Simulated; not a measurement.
# How long does r²SCAN0 take for C2H3Cl2FSi?

C2H3Cl2FSi (SMILES C=C[Si](F)(Cl)Cl) has 9 atoms, and is taken here as neutral and with spin multiplicity 3, which need not be its ground state. A run at the r²SCAN0-D3(BJ)/aug-cc-pVTZ level (357 basis functions) took 3.2 min, on 4 threads of an Intel Xeon 6975P-C (Granite Rapids). Every run below took under five minutes.

Neighbour distances include: Si–Cl 2.03 Å, Si–F 1.58 Å, Si–C 1.83 Å, C–C 1.33 Å. Single point with forces, computed with an electronic-structure code. Settings: def2-TZVPD (276 functions); unrestricted. RPBE-D4 took 6.5 s on 4 threads of an Intel Xeon 6975P-C (Granite Rapids). Result: energy −1387.77219 hartree, dipole 2.00 D.

Another geometry was used too. Neighbour distances include: Si–Cl 1.99 to 2.03 Å, Si–F 1.55 Å, Si–C 2.01 Å, C–C 1.04 Å. The geometry need not be a minimum. Single point with forces, run with an electronic-structure code. Settings: aug-cc-pVTZ (357 functions); restricted open-shell. r²SCAN0-D3(BJ) took 3.2 min on 4 threads of an Intel Xeon 6975P-C (Granite Rapids). Result: energy −1387.42470 hartree, dipole 1.63 D.

The r²SCAN0-D3(BJ)/aug-cc-pVTZ run was launched with `dft run in.yaml --threads 4 --pin off --events-out ev --progress --plain --max-ram 10444MiB`.

Times are wall-clock times, each measured once on a shared host, where other jobs can slow it. The program was a development build of December 2026, and later builds may differ in speed. Unless noted, its times include a search for a lower state from other starts. Results belong to these settings; their convergence is not shown here.
